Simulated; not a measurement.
# Mg2Te: results and run times by method

Mg2Te has 3 atoms, and is taken here with a charge of +1 and with spin multiplicity 2. A run at the PBE0-D4/def2-TZVP level (114 basis functions) finished in 1.9 s, on 4 threads of an Arm Neoverse V2, building on an earlier run. Every run below took under ten seconds.

Neighbour distances: Mg–Te 2.62 Å. Single points, computed with an electronic-structure code. Settings: def2-TZVP (114 functions); unrestricted; no search from other starts; core potential; started from an earlier run. Each run used 4 threads of an Arm Neoverse V2.

| Method | Energy (hartree) | Wall time |
| --- | --- | --- |
| PBE-D4 | −667.74021 | 1.4 s |
| PBE0-D4 | −667.79010 | 1.9 s |

No cost ratio is given, because of a start from an earlier run.

The PBE0-D4 run was launched with `dft run in.yaml --threads 4 --pin off --events-out ev --progress --plain --max-ram 3916MiB`.

Each time is the wall time of a single run on a host shared with other jobs, which makes it rough. The program was a development build of December 2026, and later builds may differ in speed. The results hold for the settings shown, and need not be converged.
